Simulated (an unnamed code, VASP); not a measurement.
# The cost of calculations on TiCu2Ga

The system is a crystal of composition TiCu2Ga. A relaxation of cell and atoms at the r²SCAN level (4 atoms, 14×14×14 k mesh) finished in 2.3 min in the unnamed code, on 1 thread of an AMD EPYC 7R43 (Zen 3).

Starting cell: 4 atoms, space group Fm-3m, edges of 4.262 Å, angles of 60°, 13.69 Å³ per atom. Relaxation of cell and atoms, run with the unnamed code. Settings: plane waves to 500 eV with PAW; a 14×14×14 k mesh; no spin polarisation. r²SCAN took 2.3 min on 1 thread of an AMD EPYC 7R43 (Zen 3). Result: relaxed volume 13.25 Å³/atom, no gap.

The cell is the same as at the start above. Single point with fields on a grid, run with VASP 6.6.1. Settings: plane waves to 600 eV with PAW (Cu, Ga_d, Ti_sv); a 6×6×6 k mesh; no spin polarisation; PBE. Result: no gap, pressure 0.3 GPa.

The r²SCAN run was launched with `dft run input.yaml --threads 1 --pin off --max-ram 2560MiB --backend cpu --events-out ev --progress --plain --runs-dir out`.

Times are wall-clock times, each measured once on a host shared with other jobs, which makes it rough. The times of the unnamed code are those of a development build of December 2026. Results belong to these settings; their convergence is not shown here.
